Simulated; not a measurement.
# CH6AsBOSi: results and run times by method

CH6AsBOSi (SMILES O[SiH]1CB[AsH]1) has 11 atoms, and is taken here as neutral and with spin multiplicity 1. A geometry optimisation at the r²SCAN/def2-SVP level (122 basis functions) took 64 s, on 2 threads of an AMD EPYC 9R14 (Zen 4). Every run below took under five minutes.

Neighbour distances at the start include: Si–As 2.26 Å, B–As 2.15 Å, Si–O 1.69 Å, Si–C 1.81 Å. Geometry optimisations, run with an electronic-structure code. Settings: def2-SVP (122 functions).

| Method | Energy (hartree) | Dipole (D) | Wall time | Hardware |
| --- | --- | --- | --- | --- |
| PBE-D4 | −2666.06492 | 1.24 | 26 s | 4 threads, Arm Neoverse V2 |
| r²SCAN | −2666.61376 | 1.28 | 64 s | 2 threads, AMD EPYC 9R14 (Zen 4) |

No ratio is drawn from the two times, since the runs differ in hardware and settings.

The r²SCAN run was launched with `dft run input.yaml --threads 2 --pin off --max-ram 3072MiB --backend cpu --events-out ev --progress --plain --runs-dir out`.

Each time is the wall time of a single run on a host shared with other jobs, which makes it rough. The times of the program are those of a development build of December 2026. Unless noted, its times include a search for a lower state from other starts. The results hold for the settings shown, and need not be converged.
